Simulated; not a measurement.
Timings for CH2FGaOS: LDA, CCSD(T) and more

CH2FGaOS (SMILES [OH][Ga]([F])[CH]=S) has 7 atoms, and is taken here as neutral and with spin multiplicity 1. A run at the CCSD(T)/def2-TZVPP level (211 basis functions) finished in 40 s, on 4 threads of an AMD EPYC 9R45 (Zen 5). Every run below took under a minute.

Neighbour distances include: Ga–F 1.75 Å, Ga–O 1.77 Å, Ga–C 1.97 Å, C–S 1.61 Å. Single points, computed with an electronic-structure code. Each one ran with 4 threads of an AMD EPYC 9R45 (Zen 5).

Method        Basis                       Energy (hartree)  Correlation energy (hartree)  HOMO–LUMO gap (eV)  Dipole (D)  Wall time  Notes
LDA           def2-TZVPP (211 functions)  −2531.65430       –                             1.34                –           0.60 s
BLYP-D4       def2-TZVPP (211 functions)  −2537.63129       –                             1.43                –           0.90 s
B97M-V        def2-TZVPP (211 functions)  −2537.04240       –                             1.82                –           2.4 s
r²SCAN-D4     def2-TZVPP (211 functions)  −2537.43970       –                             1.67                2.36        1.6 s      also forces
CAM-B3LYP-D4  def2-TZVPP (211 functions)  −2537.64266       –                             5.98                –           1.4 s
HSE06-D4      def2-TZVPP (211 functions)  −2536.94648       –                             2.72                –           1.3 s
PBE0-D4       def2-TZVPP (211 functions)  −2536.96362       –                             3.50                –           1.2 s
PBE-QIDH      def2-TZVPP (211 functions)  −2536.51051       –                             –                   –           2.4 s      17 frozen orbitals
MP2           def2-QZVPP (390 functions)  −2535.68335       −1.35488                      –                   –           7.0 s      17 frozen orbitals
RPA@PBE       def2-TZVPP (211 functions)  −2535.77964       −1.59702                      –                   –           3.1 s      17 frozen orbitals
CCSD(T)       def2-TZVPP (211 functions)  −2535.36233       −1.09568                      –                   –           40 s       17 frozen orbitals

With matching settings and hardware, PBE-QIDH/def2-TZVPP took about as long as B97M-V/def2-TZVPP, RPA@PBE/def2-TZVPP about 1.3 times as long and CCSD(T)/def2-TZVPP about 16 times as long. No ratio to B97M-V/def2-TZVPP is drawn for MP2/def2-QZVPP, since the runs differ in settings.

The CCSD(T)/def2-TZVPP run was launched with:
    dft run in.yaml --threads 4 --pin off --events-out ev --progress --plain --max-ram 10444MiB

Each time is the wall time of a single run on a shared host, where other jobs can slow it. The times of the program are those of a development build of December 2026. Unless noted, its times include a search for a lower state from other starts. Results belong to these settings; their convergence is not shown here.
